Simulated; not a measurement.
# What PBE and HSE06 cost for Si53O

The system is a supercell of composition Si53O with a charge of +1 per cell. A run at the HSE06 level (54 atoms, 1×1×1 shifted k mesh) finished in 24 s, on one NVIDIA H100 GPU and 4 threads of an AMD EPYC 7R13 (Zen 3), building on an earlier run. Every run below took under a minute.

Cell: 54 atoms, edges of 11.603 Å, angles of 60°, 20.46 Å³ per atom. Single points with forces, run with an electronic-structure code. Settings: spin-polarised; total moment held. Hardware for each run: one NVIDIA H100 GPU and 4 threads of an AMD EPYC 7R13 (Zen 3).
- PBE (plane waves to 420 eV with PAW (an earlier set); 2×2×2 shifted mesh; started from an earlier run; also populations, field gradients and analysis of states): 9.1 s; gap 0.07 eV, largest force 0.034 eV/Å, net moment 1.00 μB
- r²SCAN (plane waves to 500 eV with PAW (an earlier set); 2×2×2 shifted mesh): 5.8 s; gap 0.19 eV, largest force 0.275 eV/Å, net moment 1.00 μB
- HSE06 (plane waves to 420 eV with PAW (an earlier set); 1×1×1 shifted mesh; started from an earlier run; also populations, field gradients and analysis of states): 24 s; gap 0.55 eV, largest force 0.592 eV/Å, net moment 1.00 μB

No ratio to PBE is drawn for r²SCAN or HSE06, since the runs differ in settings. At one k point in this cell, the results of HSE06 may be off.

Times are wall-clock times, each measured once on a shared host, where other jobs can slow it. Other jobs may have used the GPU too. The times of the program are those of a development build of December 2026. With spin, its times can include a search for a lower state. Gaps lie between the cell's highest filled and lowest empty level on the k mesh. The results hold for the settings shown, and need not be converged.
